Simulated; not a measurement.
# How long does CCSD(T) take for Li11?

Li11 has 11 atoms, and is taken here with a charge of +1 and with spin multiplicity 1. A run at the CCSD(T)/def2-TZVPP level (209 basis functions) took 4.5 min, on 4 threads of an Arm Neoverse V1, building on an earlier run.

Neighbour distances: Li–Li 2.69 to 3.17 Å. No bond of normal length joins Li10 and Li, which come within 3.22 Å. Single points, computed with an electronic-structure code. Settings: no search from other starts. Each one ran with 4 threads of an Arm Neoverse V1.

| Method | Basis | Energy (hartree) | Correlation energy (hartree) | HOMO–LUMO gap (eV) | Wall time | Notes |
| --- | --- | --- | --- | --- | --- | --- |
| BLYP | def2-TZVP (154 functions) | −82.51980 | – | 0.80 | 2.0 s | started from an earlier run |
| PBE | def2-TZVP (154 functions) | −82.33921 | – | 0.77 | 1.7 s | started from an earlier run |
| r²SCAN | def2-TZVP (154 functions) | −82.52228 | – | 0.88 | 3.7 s | started from an earlier run |
| HF | 6-31G (99 functions) | −81.77979 | – | 4.41 | 0.35 s |  |
| B3LYP | def2-TZVP (154 functions) | −82.63714 | – | 1.55 | 2.2 s | started from an earlier run |
| BHLYP | def2-TZVP (154 functions) | −82.53175 | – | 2.65 | 1.9 s | started from an earlier run |
| LC-ωPBE | def2-TZVP (154 functions) | −82.41831 | – | 4.46 | 2.2 s | started from an earlier run |
| B2PLYP | def2-TZVP (154 functions) | −82.47875 | – | – | 3.3 s | no frozen orbitals; started from an earlier run |
| MP2 | def2-TZVP (154 functions) | −82.27177 | −0.47478 | – | 1.2 s | no frozen orbitals; started from an earlier run |
| RPA@PBE | def2-TZVP (154 functions) | −82.77772 | −1.00918 | – | 3.9 s | no frozen orbitals; started from an earlier run |
| CCSD(T) | def2-TZVPP (209 functions) | −82.40754 | −0.60808 | – | 4.5 min | no frozen orbitals; started from an earlier run |

No ratio to PBE/def2-TZVP is drawn for the higher levels, because of different settings or a start from an earlier run.

The CCSD(T)/def2-TZVPP run was launched with `dft run in.yaml --threads 4 --pin off --events-out ev --progress --plain --max-ram 3916MiB`.

Times are wall-clock times, each measured once on a host shared with other jobs, which makes it rough. The program was a development build of December 2026, and later builds may differ in speed. Results belong to these settings; their convergence is not shown here.
